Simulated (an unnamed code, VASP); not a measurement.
# The cost of calculations on PbGe2Sb2

The system is a crystal of composition PbGe2Sb2. A relaxation of cell and atoms at the r²SCAN+rVV10 level (10 atoms, 4×4×6 k mesh) needed 3.0 min in the unnamed code, on 4 threads of an AMD EPYC 7R43 (Zen 3).

Starting cell: 10 atoms, space group P4/mbm, edges of 8.252, 8.252 and 3.640 Å, angles of 90°, 24.78 Å³ per atom. Relaxation of cell and atoms, computed with the unnamed code. Settings: plane waves to 500 eV with PAW; a 4×4×6 k mesh; no spin polarisation. r²SCAN+rVV10 took 3.0 min on 4 threads of an AMD EPYC 7R43 (Zen 3). Result: relaxed volume 25.81 Å³/atom, no gap.

The cell is the same as at the start above. Single point with forces and stress, run with VASP 6.6.1. Settings: plane waves to 500 eV with PAW (Ge_d, Pb_d, Sb); a 4×4×6 k mesh; no spin polarisation; PBEsol. Result: no gap, pressure 0.0 GPa, largest force 0.008 eV/Å.

The r²SCAN+rVV10 run was launched with `dft run input.yaml --threads 4 --pin off --max-ram 4608MiB --backend cpu --events-out ev --progress --plain --runs-dir out`.

Each time is the wall time of a single run on a shared host, where other jobs can slow it. The times of the unnamed code are those of a development build of December 2026. The results hold for the settings shown, and need not be converged.
